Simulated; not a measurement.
# How long does PBE0 take for C4H3FOS?

C4H3FOS (SMILES Oc1cscc1F) has 10 atoms, and is taken here as neutral and with spin multiplicity 3, which need not be its ground state. A run at the PBE0/def2-SVPD level (177 basis functions) took 6.9 s, on 2 threads of an Intel Xeon 6975P-C (Granite Rapids).

Neighbour distances include: C–S 1.73 to 1.74 Å, C–F 1.35 Å, C–O 1.36 Å, C–C 1.38 to 1.44 Å. Single point, run with an electronic-structure code. Settings: def2-SVPD (177 functions); unrestricted. PBE0 took 6.9 s on 2 threads of an Intel Xeon 6975P-C (Granite Rapids). Result: energy −726.49625 hartree.

Another geometry was used too. Neighbour distances include: C–S 1.71 to 1.72 Å, C–F 1.35 Å, C–O 1.35 Å, C–C 1.36 to 1.42 Å. Single point, run with an electronic-structure code. Settings: def2-SVP (117 functions); unrestricted; no search from other starts. r²SCAN-D4 took 2.7 s on 2 threads of an Intel Xeon 6975P-C (Granite Rapids). Result: energy −726.76162 hartree.

The PBE0/def2-SVPD run was launched with `dft run input.yaml --threads 2 --pin off --max-ram 5220MiB --events-out events.jsonl --progress --plain --runs-dir runs`.

Times are wall-clock times, each measured once on a host shared with other jobs, which makes it rough. The program was a development build of December 2026, and later builds may differ in speed. Unless noted, its times include a search for a lower state from other starts. Results belong to these settings; their convergence is not shown here.
